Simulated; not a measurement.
# CH5CuN: results and run times by method

CH5CuN (SMILES C[NH][CuH-]) has 8 atoms, and is taken here with a charge of −1 and with spin multiplicity 1. A run at the CCSD(T)/def2-SVPD level (114 basis functions) took 26 s, on 2 threads of an Arm Neoverse V1. Every run below took under a minute.

Neighbour distances include: Cu–N 1.89 Å, C–N 1.44 Å, Cu–H 1.54 Å, N–H 1.02 Å. Single points, computed with an electronic-structure code. Each one ran with 2 threads of an Arm Neoverse V1.
- PBE0 (def2-TZVPD, 167 functions; also forces): 4.8 s; energy −1736.08269 hartree, HOMO–LUMO gap 4.12 eV
- MP2 (def2-TZVPPD, 226 functions; 7 frozen orbitals): 6.6 s; energy −1735.49699 hartree, correlation energy −1.33355 hartree
- CCSD(T) (def2-SVPD, 114 functions; 7 frozen orbitals): 26 s; energy −1734.64511 hartree, correlation energy −0.81154 hartree

No ratio to PBE0/def2-TZVPD is drawn for MP2/def2-TZVPPD or CCSD(T)/def2-SVPD, since the runs differ in settings.

Another geometry was used too. Neighbour distances include: Cu–N 1.87 Å, C–N 1.42 Å, Cu–H 1.49 Å, N–H 1.02 Å. Single point, computed with an electronic-structure code. Settings: def2-SVPD (114 functions); no search from other starts. r²SCAN-D4 took 2.1 s on 2 threads of an Arm Neoverse V1. Result: energy −1736.03828 hartree.

The CCSD(T)/def2-SVPD run was launched with `dft run input.yaml --threads 2 --pin off --max-ram 4350MiB --events-out events.jsonl --progress --plain --runs-dir runs`.

Times are wall-clock times, each measured once on a host shared with other jobs, which makes it rough. The program was a development build of December 2026, and later builds may differ in speed. Unless noted, its times include a search for a lower state from other starts. Results belong to these settings; their convergence is not shown here.
